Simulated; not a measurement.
# Si2H5S: results and run times by method

Si2H5S has 8 atoms, and is taken here with a charge of +1 and with spin multiplicity 3, which need not be its ground state. A run at the r²SCAN-D4/def2-SVP level (79 basis functions) took 9.1 s, on 1 thread of an AMD EPYC (Zen 3). Every run below took under ten seconds.

Neighbour distances: Si–Si 2.24 Å, S–H 1.33 Å, Si–H 1.47 to 1.48 Å. No bond of normal length joins H2S and Si2H3, which come within 2.88 Å. Single points, computed with an electronic-structure code. Settings: unrestricted. Each one ran with 1 thread of an AMD EPYC (Zen 3).
- r²SCAN-D4 (def2-SVP, 79 functions; no search from other starts): 9.1 s; energy −979.41089 hartree
- HF (STO-3G, 32 functions): 1.2 s; energy −966.99014 hartree

No cost ratio is given, since the runs differ in settings.

The r²SCAN-D4/def2-SVP run was launched with `dft run input.yaml --threads 1 --pin off --max-ram 2610MiB --events-out events.jsonl --progress --plain --runs-dir runs`.

Times are wall-clock times, each measured once on a shared host, where other jobs can slow it. The times of the program are those of a development build of December 2026. Unless noted, its times include a search for a lower state from other starts. Results belong to these settings; their convergence is not shown here.
